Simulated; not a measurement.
# Timings for MnAl47O72: PBEsol and HSE06

The system is a supercell of composition MnAl47O72. A run at the HSE06 level (120 atoms, 1×1×1 shifted k mesh) needed 58 s, on one NVIDIA GB200 GPU and 8 threads of an Arm Neoverse V2. Every run below took under a minute.

Cell: 120 atoms, edges of 9.548, 9.548 and 13.014 Å, angles of 90°, 90° and 120°, 8.56 Å³ per atom. Single point with forces, populations and analysis of states, run with an electronic-structure code. Settings: plane waves to 420 eV with PAW; a 1×1×1 shifted k mesh; spin-polarised; symmetry off. HSE06 took 58 s on one NVIDIA GB200 GPU and 8 threads of an Arm Neoverse V2. Result: gap 3.92 eV, largest force 0.129 eV/Å, net moment 2.00 μB.

Starting cell: 120 atoms, edges of 9.548, 9.548 and 13.014 Å, angles of 90°, 90° and 120°, 8.56 Å³ per atom. Its atoms' positions may differ from those above. Relaxation of the atoms, run with an electronic-structure code. Further output: populations. Settings: plane waves to 420 eV with PAW; a 1×1×1 shifted k mesh; spin-polarised; symmetry off. PBEsol took 7.0 s on one NVIDIA GB200 GPU and 8 threads of an Arm Neoverse V2. Result: gap 0.20 eV, net moment 2.00 μB.

The HSE06 run was launched with `dft run in.yaml --threads 8 --pin off --max-ram 118750MiB --runs-dir r --events-out ev --progress --plain --backend cuda --devices 0, --max-vram 170GiB`.

Times are wall-clock times, each measured once on a shared host, where other jobs can slow it. Other jobs may have used the GPU too. The program was a development build of December 2026, and later builds may differ in speed. With spin, its times can include a search for a lower state. Gaps lie between the cell's highest filled and lowest empty level on the k mesh. The 1×1×1 mesh is coarse, and a denser one would cost more. The results hold for the settings shown, and need not be converged.
